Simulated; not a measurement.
# Al6Si at 9 levels of theory: results, times and hardware

Al6Si has 7 atoms, and is taken here with a charge of −1 and with spin multiplicity 2. A run at the CCSD(T)/def2-SVPD level (168 basis functions) took 64 s, on 4 threads of an Arm Neoverse V1, building on an earlier run.

Neighbour distances: Al–Si 2.49 to 2.79 Å, Al–Al 2.64 to 2.82 Å. Single points, run with an electronic-structure code. Settings: unrestricted; no search from other starts. Each one ran with 4 threads of an Arm Neoverse V1.

| Method | Basis | Energy (hartree) | Correlation energy (hartree) | Wall time | Notes |
| --- | --- | --- | --- | --- | --- |
| PBE-D4 | def2-TZVPD (301 functions) | −1743.30908 | – | 16 s | started from an earlier run; also forces |
| revPBE-D4 | def2-TZVPD (301 functions) | −1743.89646 | – | 15 s | started from an earlier run |
| r²SCAN-D4 | def2-TZVPD (301 functions) | −1744.04051 | – | 90 s | started from an earlier run |
| HF | STO-3G (63 functions) | −1719.03001 | – | 1.5 s |  |
| PBE0-D4 | def2-TZVPD (301 functions) | −1743.43897 | – | 54 s | started from an earlier run |
| r²SCAN0-D4 | def2-TZVPD (301 functions) | −1743.99672 | – | 3.2 min | started from an earlier run |
| r²SCANh-D4 | def2-TZVPD (301 functions) | −1744.02248 | – | 2.9 min | started from an earlier run |
| MP2 | def2-TZVPD (301 functions) | −1741.04122 | −0.59231 | 30 s | 35 frozen orbitals; started from an earlier run |
| CCSD(T) | def2-SVPD (168 functions) | −1740.45620 | −0.60226 | 64 s | 35 frozen orbitals; started from an earlier run |

No ratio to PBE-D4/def2-TZVPD is drawn for the higher levels, since the runs differ in settings. The highest filled level lies above zero in at least one run, where the extra charge is then held only by the finite basis. ⟨S²⟩ of the unrestricted determinant reaches 2.26, against 0.75 for a pure spin state. The T1 diagnostic reaches 0.091, so coupled cluster is less dependable here than usual.

The CCSD(T)/def2-SVPD run was launched with `dft run in.yaml --threads 4 --pin off --events-out ev --progress --plain --max-ram 4787MiB`.

Times are wall-clock times, each measured once on a host shared with other jobs, which makes it rough. The program was a development build of December 2026, and later builds may differ in speed. Results belong to these settings; their convergence is not shown here.
